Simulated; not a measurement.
# C6H7NSi at 3 levels of theory: results, times and hardware

C6H7NSi (SMILES C#CC1=CC(N)=C[SiH2]1) has 15 atoms, and is taken here as neutral and with spin multiplicity 1. A run at the CCSD(T)/def2-SVP level (151 basis functions) finished in 1.7 min, on 2 threads of an Intel Xeon at 2.5 GHz (Skylake/Cascade Lake). Every run below took under five minutes.

Neighbour distances include: Si–C 1.85 to 1.91 Å, C–N 1.38 Å, C–C 1.23 to 1.48 Å, Si–H 1.51 Å. Single points, run with an electronic-structure code. Each run used 2 threads of an Intel Xeon at 2.5 GHz (Skylake/Cascade Lake).

| Method | Basis | Energy (hartree) | Correlation energy (hartree) | Wall time | Notes |
| --- | --- | --- | --- | --- | --- |
| MP2 | def2-TZVPP (357 functions) | −575.94404 | −1.25830 | 52 s | 12 frozen orbitals |
| CCSD(T) | def2-SVP (151 functions) | −575.40121 | −1.13580 | 1.7 min | 12 frozen orbitals |

No cost ratio is given, since the runs differ in settings.

Another geometry was used too. Neighbour distances include: Si–C 1.86 to 1.91 Å, C–N 1.37 Å, C–C 1.20 to 1.46 Å, Si–H 1.46 to 1.47 Å. Single point, computed with an electronic-structure code. Settings: def2-SVP (151 functions); no search from other starts. r²SCAN-D4 took 6.0 s on 2 threads of an Intel Xeon at 2.5 GHz (Skylake/Cascade Lake). Result: energy −576.50272 hartree, HOMO–LUMO gap 2.63 eV.

The CCSD(T)/def2-SVP run was launched with `dft run input.yaml --threads 2 --pin off --max-ram 5220MiB --events-out events.jsonl --progress --plain --runs-dir runs`.

Times are wall-clock times, each measured once on a host shared with other jobs, which makes it rough. The program was a development build of December 2026, and later builds may differ in speed. Unless noted, its times include a search for a lower state from other starts. The results hold for the settings shown, and need not be converged.
